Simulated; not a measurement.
# In12N12: results and run times by method

In12N12 has 24 atoms, and is taken here as neutral and with spin multiplicity 1. A run at the MP2/def2-SVP level (480 basis functions) needed 37 s, on one NVIDIA H100 GPU and 2 threads of an AMD EPYC 7R13 (Zen 3), building on an earlier run. Every run below took under a minute.

Neighbour distances: In–In 2.97 to 3.55 Å, In–N 2.08 to 2.41 Å. Single points, computed with an electronic-structure code. Hardware for each run: one NVIDIA H100 GPU and 2 threads of an AMD EPYC 7R13 (Zen 3).

| Method | Basis | Energy (hartree) | Correlation energy (hartree) | HOMO–LUMO gap (eV) | Dipole (D) | Wall time | Notes |
| --- | --- | --- | --- | --- | --- | --- | --- |
| BLYP-D4 | def2-SVP (480 functions) | −2937.51565 | – | – | – | 8.0 s | no search from other starts; density fitting; core potential; started from an earlier run |
| PBE-D4 | def2-SVP (480 functions) | −2937.45281 | – | – | – | 9.0 s | no search from other starts; density fitting; core potential; started from an earlier run |
| r²SCAN-D4 | def2-SVP (480 functions) | −2938.56089 | – | 0.01 | 4.45 | 15 s | no search from other starts; density fitting; core potential; started from an earlier run; also forces |
| PBE0-D4 | def2-SVP (480 functions) | −2937.28772 | – | 1.17 | 5.32 | 16 s | no search from other starts; density fitting; core potential; started from an earlier run; also forces |
| r²SCAN0-D4 | def2-SVP (480 functions) | −2937.93927 | – | 1.31 | – | 9.6 s | no search from other starts; density fitting; core potential; started from an earlier run |
| r²SCANh-D4 | def2-SVP (480 functions) | −2938.30700 | – | 0.48 | – | 9.5 s | no search from other starts; density fitting; core potential; started from an earlier run |
| B2GP-PLYP | STO-3G (384 functions) | −68858.92534 | – | – | – | 35 s | 228 frozen orbitals |
| MP2 | def2-SVP (480 functions) | −2926.20859 | −3.32057 | – | – | 37 s | 60 frozen orbitals; no search from other starts; core potential; started from an earlier run |

No ratio to PBE-D4/def2-SVP is drawn for the higher levels, because of different settings or a start from an earlier run.

The MP2/def2-SVP run was launched with `dft run in.yaml --threads 2 --pin off --events-out ev --progress --plain --max-ram 22528MiB --backend cuda --devices 0, --max-vram 18GiB`.

Times are wall-clock times, each measured once on a host shared with other jobs, which makes it rough. Other jobs may have used the GPU too. The times of the program are those of a development build of December 2026. Unless noted, its times include a search for a lower state from other starts. The results hold for the settings shown, and need not be converged.
